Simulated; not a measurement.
# TiFe at 2 levels of theory: results, times and hardware

The system is a crystal of composition TiFe. A relaxation of cell and atoms at the r²SCAN level (2 atoms, 6×6×6 k mesh) took 18 s, on 1 thread of a virtual AMD Turin (Zen 5). Every run below took under a minute.

Starting cell: 2 atoms, space group F-43m, edges of 3.404 Å, angles of 60°, 13.94 Å³ per atom. Relaxations of cell and atoms, computed with an electronic-structure code. Settings: a 6×6×6 k mesh; no spin polarisation.
- PBE (plane waves to 420 eV with PAW): 8.0 s on 1 thread of an Arm Neoverse V2; relaxed volume 18.18 Å³/atom, no gap
- r²SCAN (plane waves to 500 eV with PAW): 18 s on 1 thread of a virtual AMD Turin (Zen 5); relaxed volume 17.61 Å³/atom, no gap

No cost ratio is given, since the runs differ in hardware and settings.

The r²SCAN run was launched with `dft run input.yaml --threads 1 --pin off --max-ram 3072MiB --backend cpu --events-out ev --progress --plain --runs-dir out`.

Times are wall-clock times, each measured once on a host shared with other jobs, which makes it rough. The program was a development build of December 2026, and later builds may differ in speed. The results hold for the settings shown, and need not be converged.
